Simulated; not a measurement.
# What LDA and CCSD(T) cost for C2H7ClSi

C2H7ClSi (SMILES CC([SiH3])Cl) has 11 atoms, and is taken here as neutral and with spin multiplicity 1. A run at the CCSD(T)/def2-TZVPP level (244 basis functions) took 97 s, on 4 threads of an Arm Neoverse V1. Every run below took under five minutes.

Neighbour distances include: C–Cl 1.80 Å, Si–C 1.89 Å, C–C 1.51 Å, Si–H 1.48 to 1.49 Å. Single points, run with an electronic-structure code. Hardware for each run: 4 threads of an Arm Neoverse V1.

| Method | Basis | Energy (hartree) | Correlation energy (hartree) | HOMO–LUMO gap (eV) | Dipole (D) | Wall time | Notes |
| --- | --- | --- | --- | --- | --- | --- | --- |
| LDA | def2-TZVPP (244 functions) | −826.73715 | – | 5.78 | – | 1.3 s |  |
| BLYP-D4 | def2-TZVPP (244 functions) | −830.12304 | – | 5.88 | – | 2.0 s |  |
| B97M-V | def2-TZVPP (244 functions) | −829.97380 | – | 6.50 | – | 9.0 s |  |
| r²SCAN-D4 | def2-TZVPP (244 functions) | −830.05813 | – | 6.48 | 1.83 | 5.5 s | also forces |
| HSE06-D4 | def2-TZVPP (244 functions) | −829.77778 | – | 7.38 | – | 3.2 s |  |
| PBE0-D4 | def2-TZVPP (244 functions) | −829.79807 | – | 8.16 | – | 2.9 s |  |
| ωB97X-V | def2-TZVPP (244 functions) | −830.03201 | – | 12.59 | – | 7.5 s |  |
| B2PLYP | def2-TZVPP (244 functions) | −829.83437 | – | – | – | 4.9 s | 12 frozen orbitals |
| MP2 | def2-QZVPP (464 functions) | −829.04305 | −0.72362 | – | – | 20 s | 12 frozen orbitals |
| RPA@PBE | def2-TZVPP (244 functions) | −829.41875 | −1.17399 | – | – | 4.8 s | 12 frozen orbitals |
| CCSD(T) | def2-TZVPP (244 functions) | −829.05341 | −0.75964 | – | – | 97 s | 12 frozen orbitals |

On like hardware and at like settings, B2PLYP/def2-TZVPP took about 3.7 times as long as LDA/def2-TZVPP, RPA@PBE/def2-TZVPP about 3.7 times and CCSD(T)/def2-TZVPP about 75 times. No ratio to LDA/def2-TZVPP is drawn for r²SCAN-D4/def2-TZVPP or MP2/def2-QZVPP, since the runs differ in settings.

The CCSD(T)/def2-TZVPP run was launched with `dft run in.yaml --threads 4 --pin off --events-out ev --progress --plain --max-ram 10444MiB`.

Each time is the wall time of a single run on a shared host, where other jobs can slow it. The times of the program are those of a development build of December 2026. Unless noted, its times include a search for a lower state from other starts. Results belong to these settings; their convergence is not shown here.
